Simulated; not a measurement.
# Timings for Li3H4: PBE, CCSD(T) and more

Li3H4 has 7 atoms, and is taken here as neutral and with spin multiplicity 2. A run at the CCSD(T)/def2-TZVPP level (113 basis functions) took 5.5 s, on 4 threads of an Arm Neoverse V2, building on an earlier run. Every run below took under ten seconds.

Neighbour distances: Li–Li 2.81 to 2.87 Å, Li–H 1.68 to 1.81 Å. Single points, run with an electronic-structure code. Settings: unrestricted; no search from other starts; started from an earlier run. Hardware for each run: 4 threads of an Arm Neoverse V2.
- PBE-D4 (def2-TZVP, 66 functions; also forces): 0.55 s; energy −24.81968 hartree, dipole 1.01 D
- revPBE-D4 (def2-TZVP, 66 functions): 0.50 s; energy −24.90820 hartree
- r²SCAN-D4 (def2-TZVP, 66 functions): 1.1 s; energy −24.88201 hartree
- PBE0-D4 (def2-TZVP, 66 functions): 0.55 s; energy −24.83578 hartree
- ωB97M-V (def2-TZVP, 66 functions): 1.9 s; energy −24.85169 hartree
- CCSD(T) (def2-TZVPP, 113 functions; no frozen orbitals): 5.5 s; energy −24.84445 hartree, correlation energy −0.23443 hartree

No ratio to PBE-D4/def2-TZVP is drawn for the higher levels, since the runs differ in settings.

The CCSD(T)/def2-TZVPP run was launched with `dft run in.yaml --threads 4 --pin off --events-out ev --progress --plain --max-ram 3916MiB`.

Each time is the wall time of a single run on a shared host, where other jobs can slow it. The times of the program are those of a development build of December 2026. The results hold for the settings shown, and need not be converged.
